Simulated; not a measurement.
# C4H9FOSi at 2 levels of theory: results, times and hardware

C4H9FOSi (SMILES FC1CCOC1[SiH3]) has 16 atoms, and is taken here as neutral and with spin multiplicity 1. A run at the r²SCAN-D4/def2-SVP level (147 basis functions) finished in 5.1 s, on 2 threads of an Intel Xeon at 2.5 GHz (Skylake/Cascade Lake). Every run below took under ten seconds.

Neighbour distances include: Si–C 1.91 Å, C–F 1.39 Å, C–O 1.41 to 1.42 Å, C–C 1.53 Å. Single points, run with an electronic-structure code. Each one ran with 2 threads of an Intel Xeon at 2.5 GHz (Skylake/Cascade Lake).

| Method | Basis | Energy (hartree) | HOMO–LUMO gap (eV) | Wall time | Notes |
| --- | --- | --- | --- | --- | --- |
| r²SCAN-D4 | def2-SVP (147 functions) | −621.82893 | 6.72 | 5.1 s | no search from other starts |
| HF | STO-3G (48 functions) | −612.37790 | – | 0.76 s |  |

No cost ratio is given, since the runs differ in settings.

The r²SCAN-D4/def2-SVP run was launched with `dft run input.yaml --threads 2 --pin off --max-ram 5220MiB --events-out events.jsonl --progress --plain --runs-dir runs`.

Times are wall-clock times, each measured once on a host shared with other jobs, which makes it rough. The program was a development build of December 2026, and later builds may differ in speed. Unless noted, its times include a search for a lower state from other starts. The results hold for the settings shown, and need not be converged.
